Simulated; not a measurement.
The cost of calculations on Be2Se2

Be2Se2 has 4 atoms, and is taken here as neutral and with spin multiplicity 1. A run at the CCSD(T)/def2-TZVPP level (134 basis functions) took 6.5 s, on 4 threads of an Arm Neoverse V1, building on an earlier run. Every run below took under ten seconds.

Neighbour distances: Be–Se 2.06 Å, Be–Be 2.01 Å. Single points, computed with an electronic-structure code. Settings: no search from other starts; started from an earlier run. Hardware for each run: 4 threads of an Arm Neoverse V1.

Method      Basis                       Energy (hartree)  Correlation energy (hartree)  HOMO–LUMO gap (eV)  Wall time  Notes
PBE-D4      def2-TZVP (134 functions)   −4831.94780       –                             1.99                1.1 s
revPBE-D4   def2-TZVP (134 functions)   −4832.33129       –                             2.05                1.2 s
r²SCAN-D4   def2-TZVP (134 functions)   −4832.68932       –                             2.58                2.8 s      also forces
HF          def2-TZVP (134 functions)   −4829.09412       –                             8.50                1.2 s
PBE0-D4     def2-TZVP (134 functions)   −4832.11336       –                             3.74                1.6 s
r²SCAN0-D4  def2-TZVP (134 functions)   −4832.67602       –                             4.09                2.8 s
r²SCANh-D4  def2-TZVP (134 functions)   −4832.68361       –                             3.19                3.0 s
PBE-QIDH    def2-TZVP (134 functions)   −4831.48074       –                             –                   2.9 s      18 frozen orbitals
MP2         def2-TZVP (134 functions)   −4829.74890       −0.65474                      –                   1.3 s      18 frozen orbitals
RPA@PBE     def2-TZVP (134 functions)   −4830.06528       −1.01528                      –                   2.0 s      18 frozen orbitals
CCSD(T)     def2-TZVPP (134 functions)  −4829.78876       −0.69461                      –                   6.5 s      18 frozen orbitals

No ratio to PBE-D4/def2-TZVP is drawn for the higher levels, because of different settings or a start from an earlier run.

The CCSD(T)/def2-TZVPP run was launched with:
    dft run in.yaml --threads 4 --pin off --events-out ev --progress --plain --max-ram 3916MiB

Times are wall-clock times, each measured once on a shared host, where other jobs can slow it. The times of the program are those of a development build of December 2026. The results hold for the settings shown, and need not be converged.
